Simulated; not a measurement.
# The cost of calculations on W18Se36F

The system is a supercell of composition W18Se36F. A run at the HSE06 level (55 atoms, 1×1×1 shifted k mesh) took 99 s, on one NVIDIA H100 GPU and 2 threads of an AMD EPYC 7R13 (Zen 3). Every run below took under five minutes.

Cell: 55 atoms, edges of 9.750, 9.750 and 12.826 Å, angles of 90°, 90° and 120°, 19.20 Å³ per atom. Single points with forces, run with an electronic-structure code. Settings: a 1×1×1 shifted k mesh; spin-polarised; total moment held. Each one ran with one NVIDIA H100 GPU and 2 threads of an AMD EPYC 7R13 (Zen 3).

| Method | Basis | Gap (eV) | Largest force (eV/Å) | Net moment (μB) | Wall time |
| --- | --- | --- | --- | --- | --- |
| LDA | PAW (an earlier set), 420 eV | 0.18 | 0.518 | 1.00 | 17 s |
| PBEsol | PAW (an earlier set), 420 eV | 0.23 | 0.296 | 1.00 | 10 s |
| r²SCAN | PAW (an earlier set), 500 eV | 0.45 | 0.417 | 1.00 | 26 s |
| HSE06 | PAW (an earlier set), 420 eV | 0.92 | 0.577 | 1.00 | 99 s |

No ratio to LDA is drawn for r²SCAN or HSE06, because of different settings or searches for a lower state. The gap is 0.74 eV wider with HSE06 than with LDA. At one k point in this cell, the results of HSE06 may be off.

Each time is the wall time of a single run on a shared host, where other jobs can slow it. Other jobs may have used the GPU too. The program was a development build of December 2026, and later builds may differ in speed. With spin, its times can include a search for a lower state. Gaps lie between the cell's highest filled and lowest empty level on the k mesh. The 1×1×1 mesh is coarse, and a denser one would cost more. Results belong to these settings; their convergence is not shown here.
